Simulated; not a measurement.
# CH3F3SZr: results and run times by method

CH3F3SZr has 9 atoms, and is taken here as neutral and with spin multiplicity 3, which need not be its ground state. A run at the CCSD(T)/def2-SVP level (120 basis functions) took 3.3 min, on 2 threads of an Arm Neoverse V1. Every run below took under five minutes.

Neighbour distances: Zr–S 2.83 Å, Zr–F 1.91 to 1.93 Å, C–S 1.79 Å, C–H 1.10 Å. Single points, run with an electronic-structure code. Settings: unrestricted; core potential. Hardware for each run: 2 threads of an Arm Neoverse V1.
- MP2 (def2-TZVPP, 264 functions; 9 frozen orbitals): 50 s; energy −783.79179 hartree, correlation energy −1.40794 hartree
- CCSD(T) (def2-SVP, 120 functions; 9 frozen orbitals): 3.3 min; energy −782.91295 hartree, correlation energy −1.10192 hartree

No cost ratio is given, since the runs differ in settings.

Another geometry was used too. Neighbour distances: Zr–S 2.42 Å, Zr–F 1.90 Å, C–S 1.84 Å, C–H 1.10 Å. Single point, computed with an electronic-structure code. Settings: def2-SVPD (174 functions); unrestricted; core potential. PBE0 took 39 s on 2 threads of an Arm Neoverse V1. Result: energy −783.98772 hartree.

Another geometry was used too. Neighbour distances: Zr–S 2.96 Å, Zr–F 1.86 Å, C–S 1.81 Å, C–H 1.09 to 1.10 Å. Single point, computed with an electronic-structure code. Settings: def2-SVP (120 functions); unrestricted; no search from other starts; core potential. r²SCAN-D4 took 8.4 s on 2 threads of an Arm Neoverse V1. Result: energy −784.31696 hartree.

The CCSD(T)/def2-SVP run was launched with `dft run input.yaml --threads 2 --pin off --max-ram 5220MiB --events-out events.jsonl --progress --plain --runs-dir runs`.

Each time is the wall time of a single run on a host shared with other jobs, which makes it rough. The times of the program are those of a development build of December 2026. Unless noted, its times include a search for a lower state from other starts. Results belong to these settings; their convergence is not shown here.
